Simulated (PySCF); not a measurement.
How long does PBE0 take for C6H10F2?

C6H10F2 (SMILES CCC(C)=CC(F)F) has 18 atoms, and is taken here as neutral and with spin multiplicity 1. An NMR calculation at the PBE0/pcSseg-1 level (186 basis functions) finished in 32 s in PySCF, on 1 thread of an Arm Neoverse V1. Every run below took under a minute.

Neighbour distances: C–F 1.36 to 1.37 Å, C–C 1.33 to 1.53 Å, C–H 1.08 to 1.10 Å. NMR calculations with field gradients, run with PySCF 2.14.0 (with in-house routines). Settings: density fitting. Hardware for each run: 1 thread of an Arm Neoverse V1.

Method  Basis                      Mean C shielding (ppm)  Mean H shielding (ppm)  HOMO–LUMO gap (eV)  Wall time  Notes
KT2     def2-SVPD (246 functions)  121.4                   29.14                   5.10                54 s
PBE0    pcSseg-1 (186 functions)   106.6                   29.11                   7.29                32 s       also fields on a grid

No cost ratio is given, since the runs differ in settings.

Each time is the wall time of a single run on a shared host, where other jobs can slow it. The results hold for the settings shown, and need not be converged.
